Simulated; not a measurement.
# The cost of calculations on C4H8B2

C4H8B2 (SMILES BC=C(B)C=C) has 14 atoms, and is taken here as neutral and with spin multiplicity 1. A run at the r²SCAN-D4/def2-SVP level (124 basis functions) took 1.1 s, on 2 threads of an Intel Xeon 6975P-C (Granite Rapids).

Neighbour distances: C–C 1.33 to 1.46 Å, B–C 1.53 to 1.55 Å, C–H 1.08 to 1.09 Å, B–H 1.17 Å. Single points, run with an electronic-structure code. Each one ran with 2 threads of an Intel Xeon 6975P-C (Granite Rapids).

| Method | Basis | Energy (hartree) | HOMO–LUMO gap (eV) | Wall time | Notes |
| --- | --- | --- | --- | --- | --- |
| r²SCAN-D4 | def2-SVP (124 functions) | −206.54866 | 2.97 | 1.1 s | no search from other starts |
| HF | STO-3G (38 functions) | −202.90947 | – | 0.16 s |  |

No cost ratio is given, since the runs differ in settings.

The r²SCAN-D4/def2-SVP run was launched with `dft run input.yaml --threads 2 --pin off --max-ram 5220MiB --events-out events.jsonl --progress --plain --runs-dir runs`.

Each time is the wall time of a single run on a host shared with other jobs, which makes it rough. The program was a development build of December 2026, and later builds may differ in speed. Unless noted, its times include a search for a lower state from other starts. The results hold for the settings shown, and need not be converged.
